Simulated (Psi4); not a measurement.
# CH4NO: results and run times by method

CH4NO (SMILES CN[O]) has 7 atoms, and is taken here as neutral and with spin multiplicity 2. A run at the B2PLYP/6-311+G** level (90 basis functions) took 23 s in Psi4, on 1 thread of an Intel Xeon Platinum 8581C (Emerald Rapids). Every run below took under five minutes.

Neighbour distances: N–O 1.27 Å, C–N 1.43 Å, N–H 1.02 Å, C–H 1.09 to 1.10 Å. Single points, run with Psi4 1.11. Settings: unrestricted.

| Method | Basis | Energy (hartree) | Dipole (D) | Wall time | Hardware | Notes |
| --- | --- | --- | --- | --- | --- | --- |
| PW91 | cc-pCVDZ (74 functions) | −170.35485 | 2.99 | 14 s | 1 thread, Intel Xeon Platinum 8488C (Sapphire Rapids) | density fitting; also forces |
| r²SCAN | aug-cc-pVDZ (105 functions) | −170.33883 | 3.30 | 63 s | 1 thread, Intel Xeon 6975P-C (Granite Rapids) | also forces |
| HF | 3-21G (35 functions) | −168.47608 | 2.89 | 1.1 s | 1 thread, AMD EPYC 9R45 (Zen 5) |  |
| B3LYP | aug-cc-pVDZ (105 functions) | −170.43382 | 3.33 | 40 s | 1 thread, AMD EPYC 9R45 (Zen 5) | also forces |
| BHLYP | aug-cc-pVDZ (105 functions) | −170.33214 | 3.33 | 35 s | 1 thread, AMD EPYC 9R45 (Zen 5) |  |
| PBE0 | aug-cc-pVDZ (105 functions) | −170.24198 | 3.31 | 34 s | 1 thread, Intel Xeon 6975P-C (Granite Rapids) | also forces |
| B2PLYP | 6-311+G** (90 functions) | −170.29766 | – | 23 s | 1 thread, Intel Xeon Platinum 8581C (Emerald Rapids) | 3 frozen orbitals; density fitting for correlation |

No ratio to PW91/cc-pCVDZ is drawn for the higher levels, since the runs differ in hardware and settings.

The B2PLYP/6-311+G** run was launched with `python run.py`.

Each time is the wall time of a single run on a host shared with other jobs, which makes it rough. Results belong to these settings; their convergence is not shown here.
